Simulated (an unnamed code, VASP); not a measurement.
HfH2: results and run times by method

The system is a crystal of composition HfH2. A run at the r²SCAN level (6 atoms, 9×9×9 k mesh) took 2.0 min in VASP, with 1 MPI rank on an Intel Xeon.

Starting cell: 6 atoms, space group Fd-3m, edges of 4.469 Å, angles of 60°, 10.52 Å³ per atom. Relaxation of cell and atoms, run with the unnamed code. Settings: plane waves to 420 eV with PAW; a 10×10×10 k mesh; no spin polarisation; PBE. Result: relaxed volume 10.50 Å³/atom, no gap.

Another cell: 6 atoms, space group Fd-3m, edges of 4.769 Å, angles of 60°, 12.78 Å³ per atom. Single point, run with VASP 6.6.1. Settings: plane waves to 550 eV with PAW (H, Hf_pv); a 9×9×9 k mesh; no spin polarisation. r²SCAN took 2.0 min with 1 MPI rank on an Intel Xeon. Result: no gap, pressure −12.5 GPa.

The time of r²SCAN includes a first step with PBE, which took 28 s.

Each step of the r²SCAN run was launched with:
    mpirun -np 1 vasp_std > vasp.out

Times are wall-clock times, each measured once on a host shared with other jobs, which makes it rough. The unnamed code was a development build of December 2026. Results belong to these settings; their convergence is not shown here.
